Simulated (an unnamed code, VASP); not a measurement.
# ZrS2 at 5 levels of theory: results, times and hardware

The system is a crystal of composition ZrS2. A run at the HSE06 level (3 atoms, 6×6×6 k mesh) took 5.1 min in the unnamed code, on 4 threads of an Intel Xeon at 2.5 GHz (Skylake/Cascade Lake).

Cell: 3 atoms, space group Fm-3m, edges of 4.424 Å, angles of 60°, 20.41 Å³ per atom. Single points with forces and stress, computed with the unnamed code. Settings: no spin polarisation.

| Method | Basis | k mesh | Gap (eV) | Pressure (GPa) | Wall time | Hardware | Notes |
| --- | --- | --- | --- | --- | --- | --- | --- |
| PBE | PAW, 420 eV | 8×8×8 | none | 0.3 | 4.3 s | 4 threads, Intel Xeon at 2.5 GHz (Skylake/Cascade Lake) | also bands on a path |
| r²SCAN | PAW, 500 eV | 6×6×6 | 0.13 | 0.0 | 2.1 s | 2 threads, Arm Neoverse V1 |  |
| HSE06 | PAW, 420 eV | 6×6×6 | 0.59 | −1.4 | 5.1 min | 4 threads, Intel Xeon at 2.5 GHz (Skylake/Cascade Lake) | also bands on a path |
| PBE0 | PAW, 420 eV | 6×6×6 | 1.21 | −1.4 | 5.0 min | 2 threads, AMD EPYC (Zen 3) | also bands on a path and fields on a grid |

No ratio to PBE is drawn for r²SCAN, HSE06 or PBE0, since the runs differ in hardware or settings.

The starting cell is the same as above. Relaxation of cell and atoms, computed with VASP 6.6.1. Settings: plane waves to 500 eV with PAW (S, Zr_sv); a 4×4×4 k mesh; no spin polarisation. HSE06 result: relaxed volume 20.14 Å³/atom, gap 0.54 eV.

HSE06 includes a first relaxation with PBE.

Starting cell: 3 atoms, space group Fm-3m, edges of 4.428 Å, angles of 60°, 20.46 Å³ per atom. Relaxations of cell and atoms, computed with the unnamed code. Further output: fields on a grid. Settings: a 6×6×6 k mesh; no spin polarisation. Hardware for each run: 2 threads of an AMD EPYC (Zen 3).

| Method | Basis | Relaxed volume (Å³/atom) | Gap (eV) | Wall time |
| --- | --- | --- | --- | --- |
| LDA | PAW, 420 eV | 19.32 | none | 7.4 s |
| r²SCAN | PAW, 500 eV | 20.41 | 0.13 | 21 s |

The HSE06 (unnamed code) run was launched with `dft run input.yaml --threads 4 --pin off --max-ram 4608MiB --backend cpu --events-out ev --progress --plain --runs-dir out`.

Each time is the wall time of a single run on a host shared with other jobs, which makes it rough. The times of the unnamed code are those of a development build of December 2026. Gaps are read on the k mesh, which can miss the band edges. Results belong to these settings; their convergence is not shown here.
